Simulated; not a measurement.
# Si2NH7F at 3 levels of theory: results, times and hardware

Si2NH7F (SMILES [NH3+][SiH2][SiH2]F) has 11 atoms, and is taken here with a charge of +1 and with spin multiplicity 1. A run at the CCSD(T)/def2-SVP level (99 basis functions) took 2.9 s, on 2 threads of an Intel Xeon 6975P-C (Granite Rapids). Every run below took under ten seconds.

Neighbour distances include: Si–Si 2.37 Å, Si–F 1.65 Å, Si–N 1.92 Å, Si–H 1.48 Å. Single points, run with an electronic-structure code. Each run used 2 threads of an Intel Xeon 6975P-C (Granite Rapids).

| Method | Basis | Energy (hartree) | Correlation energy (hartree) | Wall time | Notes |
| --- | --- | --- | --- | --- | --- |
| MP2 | def2-TZVPP (244 functions) | −736.48521 | −0.70991 | 3.0 s | 12 frozen orbitals |
| CCSD(T) | def2-SVP (99 functions) | −735.98968 | −0.62094 | 2.9 s | 12 frozen orbitals |

No ratio is drawn from the two times, since the runs differ in settings.

Another geometry was used too. Neighbour distances include: Si–Si 2.35 Å, Si–F 1.59 Å, Si–N 1.99 Å, Si–H 1.46 to 1.47 Å. Single point, run with an electronic-structure code. Settings: def2-SVP (99 functions); no search from other starts. r²SCAN-D4 took 1.0 s on 2 threads of an Intel Xeon 6975P-C (Granite Rapids). Result: energy −737.16230 hartree, HOMO–LUMO gap 5.61 eV.

The CCSD(T)/def2-SVP run was launched with `dft run input.yaml --threads 2 --pin off --max-ram 4350MiB --events-out events.jsonl --progress --plain --runs-dir runs`.

Each time is the wall time of a single run on a host shared with other jobs, which makes it rough. The times of the program are those of a development build of December 2026. Unless noted, its times include a search for a lower state from other starts. Results belong to these settings; their convergence is not shown here.
